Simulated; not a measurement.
# What PBE and MP2 cost for CH2O2Si

CH2O2Si has 6 atoms, and is taken here as neutral and with spin multiplicity 1. A run at the MP2/def2-SVP level (70 basis functions) needed 0.97 s, on 1 thread of an Intel Xeon Platinum 8259CL (Cascade Lake). Every run below took under ten seconds.

Neighbour distances: Si–O 1.72 Å, Si–C 2.19 Å, C–O 1.36 Å, Si–H 1.48 Å. Single points, run with an electronic-structure code. Settings: def2-SVP (70 functions). Each one ran with 1 thread of an Intel Xeon Platinum 8259CL (Cascade Lake).

| Method | Energy (hartree) | Correlation energy (hartree) | Wall time | Notes |
| --- | --- | --- | --- | --- |
| PBE | −478.61775 | – | 1.2 s |  |
| r²SCAN | −478.84459 | – | 2.5 s |  |
| HF | −477.41687 | – | 0.69 s |  |
| B3LYP | −478.98734 | – | 1.4 s |  |
| PBE0-D4 | −478.64373 | – | 1.5 s |  |
| MP2 | −477.98037 | −0.56350 | 0.97 s | 8 frozen orbitals |

At the same numerical settings on the same kind of machine, PBE0-D4 took about 1.2 times as long as PBE. No ratio to PBE is drawn for r²SCAN, B3LYP or MP2, since the runs differ in settings.

The MP2 run was launched with `dft run molecule.yaml --threads 1 --pin off --max-ram 3480MiB --events-out events.jsonl --progress --plain --runs-dir runs`.

Each time is the wall time of a single run on a host shared with other jobs, which makes it rough. The program was a development build of December 2026, and later builds may differ in speed. Unless noted, its times include a search for a lower state from other starts. The results hold for the settings shown, and need not be converged.
